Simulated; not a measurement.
# The cost of calculations on Li3H2

The system is a periodic cell of composition Li3H2. A run at the r²SCAN level (5 atoms, 12×12×4 k mesh) needed 49 s, on 1 thread of an Intel Xeon 6975P-C (Granite Rapids). Every run below took under a minute.

Cell: 5 atoms, edges of 2.831, 2.831 and 7.307 Å, angles of 90.1°, 90.1° and 60.1°, 10.15 Å³ per atom. Single points with forces, stress, bands on a path, DOS, Bader charges and populations, computed with an electronic-structure code. Settings: a 12×12×4 k mesh; no spin polarisation. Hardware for each run: 1 thread of an Intel Xeon 6975P-C (Granite Rapids).
- PBE (plane waves to 420 eV with PAW; also fields on a grid): 40 s; no gap, pressure 0.0 GPa, largest force 0.001 eV/Å
- r²SCAN (plane waves to 500 eV with PAW): 49 s; no gap, pressure 0.2 GPa, largest force 0.025 eV/Å

No ratio is drawn from the two times, since the runs differ in settings.

The r²SCAN run was launched with `dft run input.yaml --threads 1 --pin off --max-ram 2560MiB --backend cpu --events-out ev --progress --plain --runs-dir out`.

Each time is the wall time of a single run on a host shared with other jobs, which makes it rough. The program was a development build of December 2026, and later builds may differ in speed. The results hold for the settings shown, and need not be converged.
